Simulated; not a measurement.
# Timings for CuO2: PBE and HSE06

The system is a periodic cell of composition CuO2. A run at the HSE06 level (3 atoms, 7×7×4 k mesh) finished in 2.0 min, on 2 threads of an Arm Neoverse V1. Every run below took under five minutes.

Starting cell: 3 atoms, edges of 3.210, 3.210 and 3.910 Å, angles of 66.1°, 66.1° and 59.6°, 10.25 Å³ per atom. Relaxation of cell and atoms, computed with an electronic-structure code. Settings: plane waves to 420 eV with PAW; a 14×14×10 k mesh; no spin polarisation. PBE-D3(BJ)+U (U = 4 eV on Cu) took 61 s on 2 threads of an Intel Xeon Platinum 8375C (Ice Lake). Result: relaxed volume 10.25 Å³/atom, no gap.

Another cell: 3 atoms, edges of 2.894, 2.895 and 4.939 Å, angles of 106.9°, 90° and 120°, 11.26 Å³ per atom. Single point with forces, stress, DOS, Bader charges, populations and fields on a grid, run with an electronic-structure code. Settings: plane waves to 420 eV with PAW; a 7×7×4 k mesh; spin-polarised. HSE06 took 2.0 min on 2 threads of an Arm Neoverse V1. Result: gap 0.11 eV, pressure −15.6 GPa, largest force 2.281 eV/Å, net moment 1.00 μB.

The forces show that the atoms are well away from equilibrium.

The HSE06 run was launched with `dft run input.yaml --threads 2 --pin off --max-ram 5120MiB --backend cpu --events-out ev --progress --plain --runs-dir out`.

Each time is the wall time of a single run on a shared host, where other jobs can slow it. The times of the program are those of a development build of December 2026. With spin, its times can include a search for a lower state. Gaps are read on the k mesh, which can miss the band edges. Results belong to these settings; their convergence is not shown here.
